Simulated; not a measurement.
# CH3F2Sc: results and run times by method

CH3F2Sc has 7 atoms, and is taken here as neutral and with spin multiplicity 3, which need not be its ground state. A run at the CCSD(T)/def2-SVP level (88 basis functions) needed 36 s, on 2 threads of an Arm Neoverse V2. Every run below took under a minute.

Neighbour distances: Sc–F 1.85 to 2.35 Å, C–F 1.41 Å, C–H 1.10 Å. Single points, run with an electronic-structure code. Settings: unrestricted. Each one ran with 2 threads of an Arm Neoverse V2.

| Method | Basis | Energy (hartree) | Correlation energy (hartree) | Wall time | Notes |
| --- | --- | --- | --- | --- | --- |
| MP2 | def2-TZVPP (199 functions) | −999.34530 | −0.92521 | 47 s | 8 frozen orbitals |
| CCSD(T) | def2-SVP (88 functions) | −998.76283 | −0.73759 | 36 s | 8 frozen orbitals |

No cost ratio is given, since the runs differ in settings.

The CCSD(T)/def2-SVP run was launched with `dft run input.yaml --threads 2 --pin off --max-ram 5220MiB --events-out events.jsonl --progress --plain --runs-dir runs`.

Each time is the wall time of a single run on a host shared with other jobs, which makes it rough. The times of the program are those of a development build of December 2026. Unless noted, its times include a search for a lower state from other starts. Results belong to these settings; their convergence is not shown here.
